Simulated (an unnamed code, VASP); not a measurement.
# What PBE and r²SCAN cost for K3Zn

The system is a crystal of composition K3Zn. A relaxation of cell and atoms at the r²SCAN level (4 atoms, 8×8×8 k mesh) took 1.7 min in the unnamed code, on 1 thread of an Arm Neoverse V1.

Starting cell: 4 atoms, space group Pm-3m, edges of 5.849 Å, angles of 90°, 50.02 Å³ per atom. Relaxations of cell and atoms, computed with the unnamed code. Settings: an 8×8×8 k mesh; no spin polarisation.
- PBE (plane waves to 420 eV with PAW): 18 s on 1 thread of an Intel Xeon 6975P-C (Granite Rapids); relaxed volume 51.55 Å³/atom, no gap
- r²SCAN (plane waves to 500 eV with PAW): 1.7 min on 1 thread of an Arm Neoverse V1; relaxed volume 49.42 Å³/atom, no gap

No ratio is drawn from the two times, since the runs differ in hardware and settings.

The cell is the same as at the start above. Single points with bands on a path, computed with VASP 6.6.1. Settings: plane waves to 520 eV with PAW (K_sv, Zn); a 4×4×4 k mesh; no spin polarisation. Each run used 1 MPI rank on an AMD EPYC 7R13 (Zen 3).
- PBE: no gap, pressure 0.2 GPa
- r²SCAN: no gap, pressure 0.0 GPa

The r²SCAN (unnamed code) run was launched with `dft run input.yaml --threads 1 --pin off --max-ram 3072MiB --backend cpu --events-out ev --progress --plain --runs-dir out`.

Times are wall-clock times, each measured once on a shared host, where other jobs can slow it. The unnamed code was a development build of December 2026, and later builds may differ in speed. The results hold for the settings shown, and need not be converged.
